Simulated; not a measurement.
# C4H2Li: results and run times by method

C4H2Li (SMILES [Li][C]#CC=[CH]) has 7 atoms, and is taken here as neutral and with spin multiplicity 2. A run at the r²SCAN-D4/def2-SVP level (75 basis functions) took 4.5 s, on 1 thread of an Arm Neoverse V1. Every run below took under ten seconds.

Neighbour distances: C–C 1.22 to 1.44 Å, Li–C 1.85 Å, C–H 1.07 to 1.09 Å. Single points, run with an electronic-structure code. Settings: unrestricted. Each run used 1 thread of an Arm Neoverse V1.
- r²SCAN-D4 (def2-SVP, 75 functions; no search from other starts): 4.5 s; energy −160.75685 hartree
- HF (STO-3G, 27 functions): 0.30 s; energy −157.92974 hartree

No ratio is drawn from the two times, since the runs differ in settings. ⟨S²⟩ of the unrestricted determinant reaches 1.48, against 0.75 for a pure spin state.

The r²SCAN-D4/def2-SVP run was launched with `dft run input.yaml --threads 1 --pin off --max-ram 2610MiB --events-out events.jsonl --progress --plain --runs-dir runs`.

Times are wall-clock times, each measured once on a host shared with other jobs, which makes it rough. The times of the program are those of a development build of December 2026. Unless noted, its times include a search for a lower state from other starts. The results hold for the settings shown, and need not be converged.
